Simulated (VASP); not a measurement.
# How long does r²SCAN take for Ni?

The system is a crystal of composition Ni. A relaxation of cell and atoms at the r²SCAN level (2 atoms, 8×8×8 k mesh) needed 9.0 min in VASP, with 1 MPI rank on an Intel Xeon 6975P-C (Granite Rapids). Every run below took under ten minutes.

Starting cell: 2 atoms, space group I4_1/amd, edges of 3.262 Å, angles of 97.4°, 97.4° and 137.8°, 10.88 Å³ per atom. Relaxations of cell and atoms, computed with VASP 6.6.1. Further output: populations. Settings: plane waves to 600 eV with PAW (Ni); an 8×8×8 k mesh; spin-polarised.

| Method | Relaxed volume (Å³/atom) | Gap (eV) | Net moment (μB) | Wall time | Hardware |
| --- | --- | --- | --- | --- | --- |
| PBE | 11.85 | none | 0.00 | 2.1 min | 1 MPI rank, Intel Xeon 6975P-C (Granite Rapids) |
| PBEsol | 11.41 | none | 1.26 | 2.0 min | 1 MPI rank, AMD EPYC (Zen 5) |
| r²SCAN | 11.58 | none | 1.47 | 9.0 min | 1 MPI rank, Intel Xeon 6975P-C (Granite Rapids) |

No ratio to PBE is drawn for r²SCAN, since the runs differ in settings. The cell relaxes to 11.58 Å³ per atom with r²SCAN, against 11.85 with PBE. The time of r²SCAN includes a first step with PBE, which took 38 s.

Each step of the r²SCAN run was launched with `mpirun -np 1 vasp_std > vasp.out`.

Each time is the wall time of a single run on a shared host, where other jobs can slow it. The results hold for the settings shown, and need not be converged.
